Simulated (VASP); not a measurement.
How long does r²SCAN take for Mo2Se2S?

The system is a crystal of composition Mo2Se2S. A run at the r²SCAN level (5 atoms, 12×12×4 k mesh) finished in 9.2 min in VASP, with 1 MPI rank on an AMD EPYC (Zen 5). Every run below took under ten minutes.

Cell: 5 atoms, space group P-6m2, edges of 3.336, 3.336 and 10.538 Å, angles of 90°, 90° and 120°, 20.32 Å³ per atom. Single points with forces and stress, computed with VASP 6.6.1. Settings: a 12×12×4 k mesh; no spin polarisation.

Method  Basis                       Gap (eV)  Pressure (GPa)  Largest force (eV/Å)  Wall time  Hardware                                         Notes
PBE     PAW (Mo_sv, S, Se), 500 eV  none      0.2             0.026                 2.2 min    1 MPI rank, Intel Xeon 6975P-C (Granite Rapids)
r²SCAN  PAW (Mo_sv, S, Se), 550 eV  none      −1.0            0.252                 9.2 min    1 MPI rank, AMD EPYC (Zen 5)                     also fields on a grid

No cost ratio is given, since the runs differ in hardware and settings. The time of r²SCAN includes a first step with PBE, which took 2.5 min.

Each step of the r²SCAN run was launched with:
    mpirun -np 1 vasp_std > vasp.out

Times are wall-clock times, each measured once on a shared host, where other jobs can slow it. Results belong to these settings; their convergence is not shown here.
